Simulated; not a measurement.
# The cost of calculations on CuIn32As32

The system is a supercell of composition CuIn32As32. A run at the HSE06 level (65 atoms, 1×1×1 shifted k mesh) finished in 3.9 min, on one NVIDIA H100 GPU and 4 threads of an AMD EPYC 7R13 (Zen 3). Every run below took under five minutes.

Cell: 65 atoms, edges of 12.175 Å, angles of 90°, 27.76 Å³ per atom. Single point with forces, populations, fields on a grid and analysis of states, run with an electronic-structure code. Settings: plane waves to 420 eV with PAW; a 1×1×1 shifted k mesh; spin-polarised; symmetry off. HSE06 took 3.9 min on one NVIDIA H100 GPU and 4 threads of an AMD EPYC 7R13 (Zen 3). Result: largest force 0.198 eV/Å.

At one k point in this cell, the results of HSE06 may be off.

Starting cell: 65 atoms, edges of 12.175 Å, angles of 90°, 27.76 Å³ per atom. Its atoms' positions may differ from those above. Relaxation of the atoms, run with an electronic-structure code. Further output: populations. Settings: plane waves to 420 eV with PAW; a 1×1×1 shifted k mesh; spin-polarised; symmetry off. PBEsol took 27 s on one NVIDIA H100 GPU and 4 threads of an AMD EPYC 7R13 (Zen 3). Result: gap 0.04 eV, net moment 0.77 μB.

The HSE06 run was launched with `dft run in.yaml --threads 4 --pin off --max-ram 42750MiB --runs-dir r --events-out ev --progress --plain --backend cuda --devices 0, --max-vram 37GiB`.

Each time is the wall time of a single run on a host shared with other jobs, which makes it rough. Other jobs may have used the GPU too. The program was a development build of December 2026, and later builds may differ in speed. With spin, its times can include a search for a lower state. Gaps lie between the cell's highest filled and lowest empty level on the k mesh. Results belong to these settings; their convergence is not shown here.
